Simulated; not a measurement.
# What PBE and r²SCAN cost for RhCu

The system is a periodic cell of composition RhCu. A relaxation of cell and atoms at the r²SCAN level (16 atoms, 3×3×3 k mesh) needed 2.9 min, on 4 threads of an Intel Xeon 6975P-C (Granite Rapids). Every run below took under five minutes.

Starting cell: 16 atoms, space group P1, edges of 6.465 Å, angles of 109.5°, 13.00 Å³ per atom. Relaxation of cell and atoms, computed with an electronic-structure code. Settings: plane waves to 500 eV with PAW; a 3×3×3 k mesh; no spin polarisation; symmetry off. r²SCAN took 2.9 min on 4 threads of an Intel Xeon 6975P-C (Granite Rapids). Result: relaxed volume 12.76 Å³/atom, no gap.

Starting cell: 20 atoms, space group P1, edges of 6.266, 6.266 and 7.031 Å, angles of 76.1°, 76.1° and 85.5°, 13.00 Å³ per atom. Relaxation of cell and atoms, run with an electronic-structure code. Settings: plane waves to 420 eV with PAW; a 2×2×2 shifted k mesh; no spin polarisation; symmetry off. PBE took 31 s on 4 threads of an Intel Xeon 6975P-C (Granite Rapids). Result: relaxed volume 13.20 Å³/atom, no gap.

The r²SCAN run was launched with `dft run input.yaml --threads 4 --pin off --max-ram 9216MiB --backend cpu --events-out ev --progress --plain --runs-dir out`.

Times are wall-clock times, each measured once on a shared host, where other jobs can slow it. The times of the program are those of a development build of December 2026. The 2×2×2 mesh is coarse, and a denser one would cost more. The results hold for the settings shown, and need not be converged.
